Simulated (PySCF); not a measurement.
C4H4F2O3: results and run times by method

C4H4F2O3 (SMILES O=C1OCCC(F)(F)O1) has 13 atoms, and is taken here as neutral and with spin multiplicity 1. A TDDFT calculation at the PBE0/def2-SVPD level (227 basis functions) needed 42 s in PySCF, on 1 thread of an Arm Neoverse V1. Every run below took under a minute.

Neighbour distances: C–F 1.35 to 1.36 Å, C–O 1.18 to 1.42 Å, C–C 1.52 Å, C–H 1.09 to 1.10 Å. TDDFT calculations with polarisability, computed with PySCF 2.14.0 (with in-house routines). Settings: def2-SVPD (227 functions); density fitting.

Method  Lowest singlet excitation (eV)  HOMO–LUMO gap (eV)  Wall time  Hardware                                       Notes
KT3     6.94                            6.86                18 s       1 thread, Intel Xeon 6975P-C (Granite Rapids)  1 singlet and 2 triplets; continuum solvent, benzene
PBE0    6.92                            9.34                42 s       1 thread, Arm Neoverse V1                      6 singlets and 2 triplets

No cost ratio is given, since the runs differ in hardware and settings.

Times are wall-clock times, each measured once on a host shared with other jobs, which makes it rough. Results belong to these settings; their convergence is not shown here.
